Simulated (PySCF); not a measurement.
# Timings for B2P2H7Cl: PBE, B3LYP and more

B2P2H7Cl (SMILES Cl[BH-]1[PH2+][BH2-][PH2+]1) has 12 atoms, and is taken here as neutral and with spin multiplicity 1. An NMR calculation at the B3LYP/pcSseg-2 level (299 basis functions) finished in 44 s in PySCF, on 1 thread of an Arm Neoverse V1. Every run below took under five minutes.

Neighbour distances: B–Cl 1.81 Å, B–P 1.97 to 1.98 Å, P–H 1.42 Å, B–H 1.21 to 1.22 Å. NMR calculations, run with PySCF 2.14.0 (with in-house routines). Settings: pcSseg-2 (299 functions); density fitting. Each run used 1 thread of an Arm Neoverse V1.
- B97-D: 56 s; mean H shielding 27.70 ppm, HOMO–LUMO gap 4.92 eV
- PBE: 56 s; mean H shielding 27.40 ppm, HOMO–LUMO gap 4.81 eV
- B3LYP: 44 s; mean H shielding 27.78 ppm, HOMO–LUMO gap 6.46 eV
- PBE0: 57 s; mean H shielding 27.58 ppm, HOMO–LUMO gap 6.87 eV
- mPW1PW91: 66 s; mean H shielding 27.65 ppm, HOMO–LUMO gap 6.89 eV

On like hardware and at like settings, PBE0 took about as long as PBE.

Each time is the wall time of a single run on a shared host, where other jobs can slow it. Results belong to these settings; their convergence is not shown here.
